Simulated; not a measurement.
# C14H8O2: results and run times by method

C14H8O2 (SMILES c1ccc2c(c1)oc1c3ccccc3oc21) has 24 atoms, and is taken here as neutral and with spin multiplicity 3, which need not be its ground state. A run at the PBE0-D4/def2-SVP level (264 basis functions) took 24 s, on 4 threads of an Arm Neoverse V1. Every run below took under a minute.

Neighbour distances: C–O 1.35 to 1.37 Å, C–C 1.37 to 1.43 Å, C–H 1.09 Å. Single points, computed with an electronic-structure code. Settings: def2-SVP (264 functions); unrestricted; no search from other starts. Each one ran with 4 threads of an Arm Neoverse V1.

| Method | Energy (hartree) | Wall time | Notes |
| --- | --- | --- | --- |
| PBE-D4 | −687.35189 | 12 s | started from an earlier run |
| PBE0-D4 | −687.38004 | 24 s |  |

No cost ratio is given, since the runs differ in settings.

The PBE0-D4 run was launched with `dft run in.yaml --threads 4 --pin off --events-out ev --progress --plain --max-ram 6963MiB`.

Times are wall-clock times, each measured once on a shared host, where other jobs can slow it. The program was a development build of December 2026, and later builds may differ in speed. The results hold for the settings shown, and need not be converged.
